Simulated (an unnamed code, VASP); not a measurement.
# How long does r²SCAN take for AgBi2?

The system is a crystal of composition AgBi2. A run at the r²SCAN level (6 atoms, 7×7×7 k mesh) took 7.7 min in VASP, with 1 MPI rank on an AMD EPYC (Zen 5).

Starting cell: 6 atoms, space group Fd-3m, edges of 6.483 Å, angles of 60°, 32.11 Å³ per atom. Relaxation of cell and atoms, run with the unnamed code. Further output: fields on a grid. Settings: plane waves to 420 eV with PAW; an 8×8×8 k mesh; no spin polarisation; PBE. Result: relaxed volume 32.01 Å³/atom, no gap.

Another cell: 6 atoms, space group Fd-3m, edges of 5.985 Å, angles of 60°, 25.27 Å³ per atom. Single point, computed with VASP 6.6.1. Settings: plane waves to 550 eV with PAW (Ag, Bi_d); a 7×7×7 k mesh; no spin polarisation. r²SCAN took 7.7 min with 1 MPI rank on an AMD EPYC (Zen 5). Result: no gap, pressure 16.2 GPa.

The time of r²SCAN includes a first step with PBE, which took 1.9 min.

Each step of the r²SCAN run was launched with `mpirun -np 1 vasp_std > vasp.out`.

Times are wall-clock times, each measured once on a shared host, where other jobs can slow it. The unnamed code was a development build of December 2026. The results hold for the settings shown, and need not be converged.
